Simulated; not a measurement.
# How long does HSE06 take for Ta24CoO60?

The system is a supercell of composition Ta24CoO60 with a charge of +1 per cell. A run at the HSE06 level (85 atoms, 1×1×1 k mesh) finished in 5.7 min, on 8 threads of an Arm Neoverse V2, building on an earlier run. Every run below took under ten minutes.

Cell: 85 atoms, edges of 13.272, 13.272 and 10.709 Å, angles of 90°, 90° and 50.9°, 17.22 Å³ per atom. Single points with forces, computed with an electronic-structure code. Settings: a 1×1×1 k mesh; no spin polarisation. Each run used 8 threads of an Arm Neoverse V2.
- PBEsol (plane waves to 420 eV with PAW (an earlier set); started from an earlier run): 6.9 s; gap 1.09 eV, largest force 0.019 eV/Å
- r²SCAN (plane waves to 500 eV with PAW (an earlier set)): 36 s; gap 1.82 eV, largest force 0.440 eV/Å
- HSE06 (plane waves to 420 eV with PAW (an earlier set); started from an earlier run; also populations and analysis of states): 5.7 min; gap 3.36 eV, largest force 0.777 eV/Å

No ratio to PBEsol is drawn for r²SCAN or HSE06, since the runs differ in settings. From PBEsol to HSE06 the gap goes from 1.09 to 3.36 eV.

The HSE06 run was launched with `dft run input.yaml --threads 8 --pin off --max-ram 19783MiB --backend cpu --events-out ev --progress --plain --runs-dir out`.

Each time is the wall time of a single run on a shared host, where other jobs can slow it. The program was a development build of December 2026, and later builds may differ in speed. Gaps lie between the cell's highest filled and lowest empty level on the k mesh. The results hold for the settings shown, and need not be converged.
